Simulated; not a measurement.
# The cost of calculations on Sn2SiH3

Sn2SiH3 (SMILES [SiH]#[Sn][SnH2]) has 6 atoms, and is taken here as neutral and with spin multiplicity 2. A run at the r²SCAN-D4/def2-SVP level (85 basis functions) needed 6.6 s, on 1 thread of an Intel Xeon Platinum 8259CL (Cascade Lake). Every run below took under a minute.

Neighbour distances: Sn–Sn 2.84 Å, Sn–Si 2.50 Å, Sn–H 1.88 to 1.94 Å, Si–H 1.53 Å. Single points, run with an electronic-structure code. Settings: unrestricted. Hardware for each run: 1 thread of an Intel Xeon Platinum 8259CL (Cascade Lake).
- r²SCAN-D4 (def2-SVP, 85 functions; no search from other starts; core potential): 6.6 s; energy −719.85033 hartree
- HF (STO-3G, 66 functions): 32 s; energy −12213.75263 hartree

No ratio is drawn from the two times, since the runs differ in settings. ⟨S²⟩ of the unrestricted determinant reaches 1.00, against 0.75 for a pure spin state.

The r²SCAN-D4/def2-SVP run was launched with `dft run input.yaml --threads 1 --pin off --max-ram 2610MiB --events-out events.jsonl --progress --plain --runs-dir runs`.

Times are wall-clock times, each measured once on a shared host, where other jobs can slow it. The times of the program are those of a development build of December 2026. Unless noted, its times include a search for a lower state from other starts. Results belong to these settings; their convergence is not shown here.
